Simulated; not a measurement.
# C3H5FGe: results and run times by method

C3H5FGe (SMILES C#[C][GeH]([CH3])[F]) has 10 atoms, and is taken here as neutral and with spin multiplicity 1. A run at the CCSD(T)/def2-TZVPP level (242 basis functions) needed 3.4 min, on 4 threads of an Arm Neoverse V1.

Neighbour distances include: Ge–F 1.74 Å, Ge–C 1.90 to 1.93 Å, C–C 1.21 Å, Ge–H 1.53 Å. Single points, run with an electronic-structure code. Each run used 4 threads of an Arm Neoverse V1.

| Method | Basis | Energy (hartree) | Correlation energy (hartree) | HOMO–LUMO gap (eV) | Dipole (D) | Wall time | Notes |
| --- | --- | --- | --- | --- | --- | --- | --- |
| BLYP-D4 | def2-TZVPP (242 functions) | −2294.25429 | – | 5.70 | – | 2.2 s |  |
| revPBE-D4 | def2-TZVPP (242 functions) | −2294.03300 | – | 5.78 | – | 1.9 s |  |
| B97M-V | def2-TZVPP (242 functions) | −2293.82505 | – | 6.25 | – | 9.0 s |  |
| r²SCAN-D4 | def2-TZVPP (242 functions) | −2294.12257 | – | 6.23 | 2.49 | 4.7 s | also forces |
| HSE06-D4 | def2-TZVPP (242 functions) | −2293.73172 | – | 7.11 | – | 3.4 s |  |
| LC-ωPBE | def2-TZVPP (242 functions) | −2293.83074 | – | 12.96 | – | 2.6 s |  |
| PBE0-D4 | def2-TZVPP (242 functions) | −2293.74265 | – | 7.90 | – | 3.1 s |  |
| B2PLYP | def2-TZVPP (242 functions) | −2293.72203 | – | – | – | 6.0 s | 13 frozen orbitals |
| MP2 | def2-QZVPP (467 functions) | −2292.75192 | −1.29739 | – | – | 22 s | 13 frozen orbitals |
| RPA@PBE | def2-TZVPP (242 functions) | −2292.87536 | −1.54116 | – | – | 4.9 s | 13 frozen orbitals |
| CCSD(T) | def2-TZVPP (242 functions) | −2292.44579 | −1.04291 | – | – | 3.4 min | 13 frozen orbitals |

On like hardware and at like settings, B2PLYP/def2-TZVPP took about 2.8 times as long as BLYP-D4/def2-TZVPP, RPA@PBE/def2-TZVPP about 2.3 times and CCSD(T)/def2-TZVPP about 94 times. No ratio to BLYP-D4/def2-TZVPP is drawn for r²SCAN-D4/def2-TZVPP or MP2/def2-QZVPP, since the runs differ in settings.

The CCSD(T)/def2-TZVPP run was launched with `dft run in.yaml --threads 4 --pin off --events-out ev --progress --plain --max-ram 10444MiB`.

Times are wall-clock times, each measured once on a shared host, where other jobs can slow it. The times of the program are those of a development build of December 2026. Unless noted, its times include a search for a lower state from other starts. The results hold for the settings shown, and need not be converged.
